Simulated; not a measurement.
# Timings for GeSi3NH11: r²SCAN, CCSD(T) and more

GeSi3NH11 (SMILES N[Si]([SiH3])([SiH3])[GeH3]) has 16 atoms, and is taken here as neutral and with spin multiplicity 1. A run at the CCSD(T)/def2-SVP level (155 basis functions) finished in 62 s, on 2 threads of an Intel Xeon at 2.7 GHz.

Neighbour distances include: Ge–Si 2.43 Å, Si–Si 2.36 Å, Si–N 1.76 Å, Ge–H 1.55 Å. Single points, run with an electronic-structure code. Each run used 2 threads of an Intel Xeon at 2.7 GHz.

| Method | Basis | Energy (hartree) | Correlation energy (hartree) | Wall time | Notes |
| --- | --- | --- | --- | --- | --- |
| MP2 | def2-TZVPP (359 functions) | −3003.95453 | −0.86165 | 31 s | 25 frozen orbitals |
| CCSD(T) | def2-SVP (155 functions) | −3003.26488 | −0.81484 | 62 s | 25 frozen orbitals |

No cost ratio is given, since the runs differ in settings.

Another geometry was used too. Neighbour distances include: Ge–Si 2.40 Å, Si–Si 2.33 Å, Si–N 1.74 Å, Ge–H 1.51 Å. Single point, computed with an electronic-structure code. Settings: def2-SVP (155 functions); no search from other starts. r²SCAN-D4 took 4.8 s on 2 threads of an Intel Xeon at 2.7 GHz. Result: energy −3006.15998 hartree, HOMO–LUMO gap 4.56 eV.

The CCSD(T)/def2-SVP run was launched with `dft run input.yaml --threads 2 --pin off --max-ram 5220MiB --events-out events.jsonl --progress --plain --runs-dir runs`.

Each time is the wall time of a single run on a shared host, where other jobs can slow it. The program was a development build of December 2026, and later builds may differ in speed. Unless noted, its times include a search for a lower state from other starts. Results belong to these settings; their convergence is not shown here.
